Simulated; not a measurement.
B9As9: results and run times by method

B9As9 has 18 atoms, and is taken here as neutral and with spin multiplicity 3, which need not be its ground state. A run at the PBE0-D4/def2-TZVP level (711 basis functions) finished in 22 s, on one NVIDIA H100 GPU and 2 threads of an AMD EPYC 7R13 (Zen 3). Every run below took under a minute.

Neighbour distances: As–As 2.49 to 2.65 Å, B–As 1.87 to 2.37 Å, B–B 1.64 to 1.90 Å. Single points, computed with an electronic-structure code. Settings: def2-TZVP (711 functions); unrestricted; no search from other starts; density fitting. Each run used one NVIDIA H100 GPU and 2 threads of an AMD EPYC 7R13 (Zen 3).

Method   Energy (hartree)  Wall time  Notes
PBE-D4   −20343.43150      22 s       started from an earlier run
PBE0-D4  −20344.00704      22 s

No ratio is drawn from the two times, since the runs differ in settings.

The PBE0-D4 run was launched with:
    dft run in.yaml --threads 2 --pin off --events-out ev --progress --plain --max-ram 32768MiB --backend cuda --devices 0, --max-vram 18GiB

Each time is the wall time of a single run on a shared host, where other jobs can slow it. Other jobs may have used the GPU too. The times of the program are those of a development build of December 2026. The results hold for the settings shown, and need not be converged.
